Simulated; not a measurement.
How long does CCSD(T) take for TiH4O4?

TiH4O4 has 9 atoms, and is taken here as neutral and with spin multiplicity 1. A run at the CCSD(T)/def2-TZVP level (193 basis functions) finished in 3.8 min, on 2 threads of an Arm Neoverse V1, building on an earlier run. Every run below took under five minutes.

Neighbour distances: Ti–O 1.80 to 2.17 Å, O–O 1.46 Å, Ti–H 1.73 Å, O–H 0.97 to 0.98 Å. Single points, run with an electronic-structure code. Settings: def2-TZVP (193 functions); no search from other starts; started from an earlier run. Each one ran with 2 threads of an Arm Neoverse V1.

Method        Energy (hartree)  Correlation energy (hartree)  HOMO–LUMO gap (eV)  Dipole (D)  Wall time  Notes
PBE-D4        −1152.44168       –                             2.91                5.22        4.4 s      also forces
B97M-V        −1152.64713       –                             3.32                –           14 s
r²SCAN-D4     −1152.78664       –                             3.24                –           7.0 s
CAM-B3LYP-D4  −1152.88148       –                             7.98                –           6.0 s
PBE0-D4       −1152.42020       –                             5.38                –           6.5 s
CCSD(T)       −1151.74955       −1.43819                      –                   –           3.8 min    9 frozen orbitals

No ratio to PBE-D4 is drawn for the higher levels, since the runs differ in settings.

The CCSD(T) run was launched with:
    dft run in.yaml --threads 2 --pin off --events-out ev --progress --plain --max-ram 4352MiB

Each time is the wall time of a single run on a shared host, where other jobs can slow it. The times of the program are those of a development build of December 2026. The results hold for the settings shown, and need not be converged.
